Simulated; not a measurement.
# Li3Pd at 3 levels of theory: results, times and hardware

The system is a periodic cell of composition Li3Pd. A run at the r²SCAN level (4 atoms, 14×14×14 k mesh) needed 80 s, on 1 thread of an Intel Xeon 6975P-C (Granite Rapids). Every run below took under five minutes.

Cell: 4 atoms, edges of 4.374, 4.372 and 4.354 Å, angles of 60.2°, 60.1° and 59.7°, 14.72 Å³ per atom. Single points with forces, stress, bands on a path, DOS, Bader charges, populations and fields on a grid, computed with an electronic-structure code. Settings: a 14×14×14 k mesh; no spin polarisation. Each run used 1 thread of an Intel Xeon 6975P-C (Granite Rapids).
- LDA (plane waves to 420 eV with PAW): 42 s; no gap, pressure −3.5 GPa
- PBE (plane waves to 420 eV with PAW): 43 s; no gap, pressure 0.0 GPa
- r²SCAN (plane waves to 500 eV with PAW): 80 s; no gap, pressure −0.6 GPa

No ratio to PBE is drawn for r²SCAN, since the runs differ in settings.

The r²SCAN run was launched with `dft run input.yaml --threads 1 --pin off --max-ram 2560MiB --backend cpu --events-out ev --progress --plain --runs-dir out`.

Times are wall-clock times, each measured once on a host shared with other jobs, which makes it rough. The program was a development build of December 2026, and later builds may differ in speed. The results hold for the settings shown, and need not be converged.
